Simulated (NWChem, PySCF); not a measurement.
# C3H6: results and run times by method

C3H6 (SMILES C[C]C) has 9 atoms, and is taken here as neutral and with spin multiplicity 3, which need not be its ground state. A run at the PBE0-D3(BJ)/jun-cc-pV(T+d)Z level (201 basis functions) took 7.4 s in PySCF, on 1 thread of an Arm Neoverse V1.

Neighbour distances: C–C 1.46 Å, C–H 1.10 to 1.11 Å. Single points, run with PySCF 2.14.0 (with in-house routines). Settings: unrestricted; density fitting. Hardware for each run: 1 thread of an Arm Neoverse V1.

| Method | Basis | Energy (hartree) | Dipole (D) | Wall time |
| --- | --- | --- | --- | --- |
| OPBE | ma-def2-TZVP (141 functions) | −117.79716 | 0.74 | 7.2 s |
| TPSS-D3(BJ) | ma-def2-TZVP (141 functions) | −117.87461 | 0.75 | 16 s |
| CAM-B3LYP-D3(BJ) | ma-def2-TZVP (141 functions) | −117.77114 | 0.79 | 5.3 s |
| LC-ωPBE | ma-def2-TZVP (141 functions) | −117.76702 | 0.79 | 8.1 s |
| PBE0-D3(BJ) | ma-def2-TZVP (141 functions) | −117.69727 | 0.77 | 4.0 s |
| PBE0-D3(BJ) | jun-cc-pV(T+d)Z (201 functions) | −117.69622 | 0.75 | 7.4 s |

With matching settings and hardware, PBE0-D3(BJ)/ma-def2-TZVP took about 0.55 times as long as OPBE/ma-def2-TZVP. A ratio under one can come from fewer iterations or a quieter host. No ratio to OPBE/ma-def2-TZVP is drawn for TPSS-D3(BJ)/ma-def2-TZVP or PBE0-D3(BJ)/jun-cc-pV(T+d)Z, since the runs differ in settings.

Another geometry was used too. Neighbour distances: C–C 1.45 Å, C–H 1.09 to 1.10 Å. Single points with forces, run with NWChem 7.3.0. Settings: unrestricted.

| Method | Basis | Energy (hartree) | Dipole (D) | Hardware | Notes |
| --- | --- | --- | --- | --- | --- |
| BLYP | 6-311+G** (102 functions) | −117.76002 | 0.83 | 1 thread, Intel Xeon 6975P-C (Granite Rapids) |  |
| B3LYP | 6-31G* (57 functions) | −117.80084 | 0.63 | 1 thread, Intel Xeon Platinum 8259CL (Cascade Lake) | Cartesian functions |

The B3LYP/6-31G* run was launched with `python run.py`.

Each time is the wall time of a single run on a shared host, where other jobs can slow it. Results belong to these settings; their convergence is not shown here.
